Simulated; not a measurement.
# B2OF at 3 levels of theory: results, times and hardware

B2OF (SMILES O=B[B+]F) has 4 atoms, and is taken here with a charge of +1 and with spin multiplicity 1. A run at the CCSD(T)/def2-TZVPP level (124 basis functions) finished in 8.4 s, on 1 thread of an Arm Neoverse N1.

Neighbour distances: B–F 1.22 Å, B–O 1.19 Å, B–B 1.66 Å. Single points, computed with an electronic-structure code. Hardware for each run: 1 thread of an Arm Neoverse N1.

| Method | Basis | Energy (hartree) | Correlation energy (hartree) | HOMO–LUMO gap (eV) | Wall time | Notes |
| --- | --- | --- | --- | --- | --- | --- |
| PBE0 | def2-TZVPD (154 functions) | −224.30993 | – | 6.57 | 6.0 s | also forces |
| CCSD(T) | def2-TZVPP (124 functions) | −224.15393 | −0.66183 | – | 8.4 s | 4 frozen orbitals |

No cost ratio is given, since the runs differ in settings.

Another geometry was used too. Neighbour distances: B–F 1.21 Å, B–O 1.18 Å, B–B 1.63 Å. Single point, run with an electronic-structure code. Settings: def2-SVP (56 functions); no search from other starts. r²SCAN-D4 took 0.97 s on 1 thread of an Arm Neoverse V2. Result: energy −224.17878 hartree.

The CCSD(T)/def2-TZVPP run was launched with `dft run input.yaml --threads 1 --pin off --max-ram 2610MiB --events-out events.jsonl --progress --plain --runs-dir runs`.

Each time is the wall time of a single run on a host shared with other jobs, which makes it rough. The program was a development build of December 2026, and later builds may differ in speed. Unless noted, its times include a search for a lower state from other starts. Results belong to these settings; their convergence is not shown here.
